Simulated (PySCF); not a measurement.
# Timings for C3CeN3: BLYP, ωB97X and more

C3CeN3 has 7 atoms, and is taken here as neutral and with spin multiplicity 1. A run at the ωB97X level (117 basis functions) needed 8.7 s in PySCF, on 2 threads of an Arm Neoverse V1, building on an earlier run. Every run below took under ten seconds.

Neighbour distances: Ce–N 2.32 Å, C–N 1.19 Å. Single points with forces, run with PySCF 2.14.0. Settings: Ce lcecp-1-SVP with ECP47, N def2-SVP, C def2-SVP (117 functions); density fitting; one f electron in the core, outside the multiplicity; started from an earlier run. Each run used 2 threads of an Arm Neoverse V1.
- BLYP: 6.9 s; energy −310.52357 hartree, HOMO–LUMO gap 2.70 eV
- BP86: 6.8 s; energy −310.66314 hartree, HOMO–LUMO gap 3.06 eV
- M06-L: 9.6 s; energy −310.57105 hartree, HOMO–LUMO gap 3.83 eV
- ωB97X: 8.7 s; energy −310.53145 hartree, HOMO–LUMO gap 9.80 eV

No ratio to BLYP is drawn for M06-L or ωB97X, because of a start from an earlier run.

The ωB97X run was launched with `OMP_NUM_THREADS=2 python run.py`.

Each time is the wall time of a single run on a shared host, where other jobs can slow it. Results belong to these settings; their convergence is not shown here.
